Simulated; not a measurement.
# What BLYP and BCCD cost for Si2H4SCl

Si2H4SCl (SMILES [SiH2]S[SiH2]Cl) has 8 atoms, and is taken here as neutral and with spin multiplicity 2. A run at the BCCD/cc-pVDZ level (92 basis functions) needed 11 s, on 1 thread of an Arm Neoverse V2.

Neighbour distances: Si–Cl 2.05 Å, Si–S 2.12 to 2.14 Å, Si–H 1.48 to 1.49 Å. Single points, computed with an electronic-structure code. Settings: unrestricted. Each one ran with 1 thread of an Arm Neoverse V2.

| Method | Basis | Energy (hartree) | Correlation energy (hartree) | Dipole (D) | Wall time | Notes |
| --- | --- | --- | --- | --- | --- | --- |
| BLYP | 6-31G (60 functions) | −1439.60247 | – | 1.76 | 11 s | also forces |
| HF | def2-SVP (92 functions) | −1436.83300 | – | 1.09 | 5.4 s | also forces |
| B3LYP | 6-31G* (84 functions) | −1439.82477 | – | 1.25 | 19 s | also forces |
| PBE0 | def2-SVP (92 functions) | −1438.83966 | – | 1.03 | 18 s | also forces |
| BCCD | cc-pVDZ (92 functions) | −1437.79227 | −0.50196 | – | 11 s | 20 frozen orbitals; density fitting; low accuracy setting |

No ratio to BLYP/6-31G is drawn for B3LYP/6-31G*, PBE0/def2-SVP or BCCD/cc-pVDZ, since the runs differ in settings.

The BCCD/cc-pVDZ run was launched with `dft run run.yaml --threads 1 --pin off --max-ram 2610MiB --events-out events.jsonl --progress --plain --runs-dir runs`.

Times are wall-clock times, each measured once on a shared host, where other jobs can slow it. The program was a development build of December 2026, and later builds may differ in speed. Unless noted, its times include a search for a lower state from other starts. Results belong to these settings; their convergence is not shown here.
